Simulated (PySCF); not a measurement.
# How long does CCSD take for C3H4NO?

C3H4NO (SMILES [CH2]N=CC=O) has 9 atoms, and is taken here as neutral and with spin multiplicity 2. A run at the CCSD/6-31G** level (90 basis functions) finished in 3.3 min in PySCF, on 1 thread of an Arm Neoverse V1. Every run below took under five minutes.

Neighbour distances: C–O 1.22 Å, C–N 1.26 to 1.31 Å, C–C 1.43 Å, C–H 1.08 to 1.11 Å. Single points, run with PySCF 2.14.0. Settings: unrestricted. Hardware for each run: 1 thread of an Arm Neoverse V1.

| Method | Basis | Energy (hartree) | Correlation energy (hartree) | Dipole (D) | Wall time | Notes |
| --- | --- | --- | --- | --- | --- | --- |
| HF | def2-SVP (90 functions) | −244.98906 | – | 3.68 | 7.5 s | also forces |
| B3LYP | 6-31G* (83 functions) | −246.61638 | – | 4.13 | 64 s | Cartesian functions; also forces |
| PBE0 | def2-SVP (90 functions) | −246.15089 | – | 4.13 | 71 s | also forces |
| MP2 | aug-cc-pVDZ (151 functions) | −245.92630 | −0.71618 | – | 2.1 min | 5 frozen orbitals; also forces |
| CCSD | 6-31G** (90 functions) | −245.91582 | −0.73434 | – | 3.3 min | 5 frozen orbitals |

On like hardware and at like settings, PBE0/def2-SVP took about 9.5 times as long as HF/def2-SVP. No ratio to HF/def2-SVP is drawn for B3LYP/6-31G*, MP2/aug-cc-pVDZ or CCSD/6-31G**, since the runs differ in settings. ⟨S²⟩ of the unrestricted determinant reaches 1.07, against 0.75 for a pure spin state.

The CCSD/6-31G** run was launched with `OMP_NUM_THREADS=1 python run.py`.

Each time is the wall time of a single run on a shared host, where other jobs can slow it. The results hold for the settings shown, and need not be converged.
